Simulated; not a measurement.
# How long does CCSD(T) take for C3H5BN2O?

C3H5BN2O (SMILES Bn1cc(O)cn1) has 12 atoms, and is taken here as neutral and with spin multiplicity 1. A run at the CCSD(T)/def2-SVP level (123 basis functions) took 27 s, on 2 threads of an Arm Neoverse V2. Every run below took under a minute.

Neighbour distances include: C–O 1.35 Å, N–N 1.37 Å, C–N 1.31 to 1.39 Å, C–C 1.37 to 1.43 Å. Single points, computed with an electronic-structure code. Each one ran with 2 threads of an Arm Neoverse V2.

| Method | Basis | Energy (hartree) | Correlation energy (hartree) | Wall time | Notes |
| --- | --- | --- | --- | --- | --- |
| MP2 | def2-TZVPP (287 functions) | −326.27158 | −1.20964 | 11 s | 7 frozen orbitals |
| CCSD(T) | def2-SVP (123 functions) | −325.74555 | −1.05763 | 27 s | 7 frozen orbitals |

No ratio is drawn from the two times, since the runs differ in settings.

Another geometry was used too. Neighbour distances include: C–O 1.35 Å, N–N 1.35 Å, C–N 1.30 to 1.38 Å, C–C 1.37 to 1.43 Å. Single point, computed with an electronic-structure code. Settings: def2-SVP (123 functions); no search from other starts. r²SCAN-D4 took 2.5 s on 2 threads of an Arm Neoverse V2. Result: energy −326.45998 hartree, HOMO–LUMO gap 3.82 eV.

The CCSD(T)/def2-SVP run was launched with `dft run input.yaml --threads 2 --pin off --max-ram 5220MiB --events-out events.jsonl --progress --plain --runs-dir runs`.

Times are wall-clock times, each measured once on a shared host, where other jobs can slow it. The program was a development build of December 2026, and later builds may differ in speed. Unless noted, its times include a search for a lower state from other starts. Results belong to these settings; their convergence is not shown here.
